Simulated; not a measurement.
# The cost of calculations on C2H5Si2

C2H5Si2 has 9 atoms, and is taken here with a charge of +1 and with spin multiplicity 1. A run at the CCSD(T)/def2-TZVPP level (216 basis functions) needed 41 s, on 2 threads of an Intel Xeon Platinum 8488C (Sapphire Rapids). Every run below took under a minute.

Neighbour distances: Si–C 1.79 to 2.15 Å, C–C 1.35 Å, Si–H 1.48 Å, C–H 1.08 to 1.14 Å. Single points, computed with an electronic-structure code. Settings: def2-TZVPP (216 functions). Hardware for each run: 2 threads of an Intel Xeon Platinum 8488C (Sapphire Rapids).

| Method | Energy (hartree) | Correlation energy (hartree) | HOMO–LUMO gap (eV) | Wall time | Notes |
| --- | --- | --- | --- | --- | --- |
| PBE-D4 | −657.49409 | – | – | 2.3 s |  |
| r²SCAN-D4 | −657.78840 | – | – | 3.5 s |  |
| B3LYP-D4 | −657.95240 | – | – | 2.6 s |  |
| PBE0-D4 | −657.55546 | – | 5.51 | 2.6 s |  |
| ωB97M-V | −657.81929 | – | – | 6.5 s |  |
| CCSD(T) | −656.82524 | −0.59105 | – | 41 s | 12 frozen orbitals |

With matching settings and hardware, r²SCAN-D4 took about 1.5 times as long as PBE-D4, ωB97M-V about 2.9 times and CCSD(T) about 18 times.

The CCSD(T) run was launched with `dft run in.yaml --threads 2 --pin off --events-out ev --progress --plain --max-ram 4352MiB`.

Times are wall-clock times, each measured once on a host shared with other jobs, which makes it rough. The program was a development build of December 2026, and later builds may differ in speed. Unless noted, its times include a search for a lower state from other starts. The results hold for the settings shown, and need not be converged.
